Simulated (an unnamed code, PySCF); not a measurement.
Timings for C2HAl: PBE, CCSDT(Q) and more

C2HAl has 4 atoms, and is taken here as neutral and with spin multiplicity 1. A run at the CCSDT(Q)/cc-pVTZ level (108 basis functions) finished in 15 s in the unnamed code, on one NVIDIA H100 GPU and 2 threads of an AMD EPYC 7R13 (Zen 3).

Neighbour distances: Al–C 1.97 Å, C–C 1.22 Å, C–H 1.07 Å. Single points, computed with the unnamed code.

Method         Basis                       Energy (hartree)  Correlation energy (hartree)  HOMO–LUMO gap (eV)  Dipole (D)  Wall time  Hardware                                            Notes
PBE            cc-pVDZ (51 functions)      −318.91404        –                             2.81                –           0.75 s     1 thread, Arm Neoverse V1
r²SCAN         cc-pVDZ (51 functions)      −319.07245        –                             –                   1.12        2.2 s      1 thread, Arm Neoverse V1                           also forces
HF             cc-pVDZ (51 functions)      −318.16585        –                             –                   –           1.3 s      1 thread, Arm Neoverse V1                           unrestricted
B3LYP          cc-pVDZ (51 functions)      −319.17813        –                             –                   –           0.91 s     1 thread, Arm Neoverse V1
HSE06          cc-pVDZ (51 functions)      −318.93067        –                             –                   –           0.99 s     1 thread, Arm Neoverse V1
r²SCANh        cc-pVDZ (51 functions)      −319.06679        –                             –                   –           1.9 s      1 thread, Arm Neoverse V1
B2PLYP         cc-pVDZ (51 functions)      −318.95915        –                             –                   –           1.3 s      1 thread, Arm Neoverse V1                           7 frozen orbitals
RPA@PBE        cc-pVDZ (51 functions)      −318.62669        −0.48077                      –                   –           1.3 s      1 thread, Arm Neoverse V1                           7 frozen orbitals
MRCISD+Q(8,8)  cc-pVDZ (51 functions)      −318.49547        –                             –                   –           14 s       1 thread, Arm Neoverse V1                           frozen core
CCSD(T)        cc-pVDZ (51 functions)      −318.49551        −0.32966                      –                   –           1.9 s      1 thread, Arm Neoverse V1                           7 frozen orbitals; also forces
CCSD(T)        def2-QZVPP (214 functions)  −318.61172        −0.40729                      –                   –           22 s       1 thread, Arm Neoverse V2                           7 frozen orbitals
BCCD(T)        cc-pVDZ (51 functions)      −318.49554        −0.32969                      –                   –           1.0 s      1 thread, Arm Neoverse V1                           7 frozen orbitals
CCSDT(Q)       cc-pVDZ (51 functions)      −318.49740        −0.33156                      –                   –           15 s       1 thread, Arm Neoverse V1                           7 frozen orbitals
CCSDT(Q)       cc-pVTZ (108 functions)     −318.58720        −0.39094                      –                   –           15 s       1 × NVIDIA H100 + 2 threads, AMD EPYC 7R13 (Zen 3)  7 frozen orbitals

On like hardware and at like settings, MRCISD+Q(8,8)/cc-pVDZ took about 7.4 times as long as r²SCANh/cc-pVDZ, BCCD(T)/cc-pVDZ about 0.54 times and CCSDT(Q)/cc-pVDZ about 7.6 times. A ratio under one can come from fewer iterations or a quieter host. No ratio to r²SCANh/cc-pVDZ is drawn for CCSD(T)/cc-pVDZ, CCSD(T)/def2-QZVPP or CCSDT(Q)/cc-pVTZ, since the runs differ in hardware or settings. CCSDT(Q)/cc-pVDZ lies 1.89 millihartree below CCSD(T)/cc-pVDZ. A busy host probably lengthened the run of CCSDT(Q)/cc-pVTZ.

Neighbour distances: Al–C 1.97 Å, C–C 1.22 Å, C–H 1.07 Å. NMR calculations, computed with PySCF 2.14.0 (with in-house routines). Settings: pcSseg-2 (129 functions); density fitting. Each one ran with 1 thread of an Arm Neoverse V1.

Method   Mean C shielding (ppm)  Mean H shielding (ppm)  HOMO–LUMO gap (eV)
KT3      97.7                    30.71                   2.92
ωB97X-D  87.0                    30.66                   7.94

Another geometry was used too. Neighbour distances: Al–C 1.97 Å, C–C 1.21 Å, C–H 1.07 Å. The geometry need not be a minimum. Single points, computed with the unnamed code. Each one ran with 1 thread of an Arm Neoverse V1.

Method  Basis                   Energy (hartree)  Correlation energy (hartree)  HOMO–LUMO gap (eV)  Wall time  Notes
PBE     cc-pVDZ (51 functions)  −318.91185        –                             2.78                0.78 s
MP2     6-31G* (51 functions)   −318.44963        −0.30657                      –                   0.69 s     no frozen orbitals; also forces

No cost ratio is given, since the runs differ in settings.

The CCSDT(Q)/cc-pVTZ run was launched with:
    dft run in.yaml --threads 2 --pin off --events-out ev --progress --plain --max-ram 24576MiB --backend cuda --devices 0, --max-vram 18GiB

Times are wall-clock times, each measured once on a host shared with other jobs, which makes it rough. Other jobs may have used the GPU too. The times of the unnamed code are those of a development build of December 2026. Unless noted, its times include a search for a lower state from other starts. The results hold for the settings shown, and need not be converged.
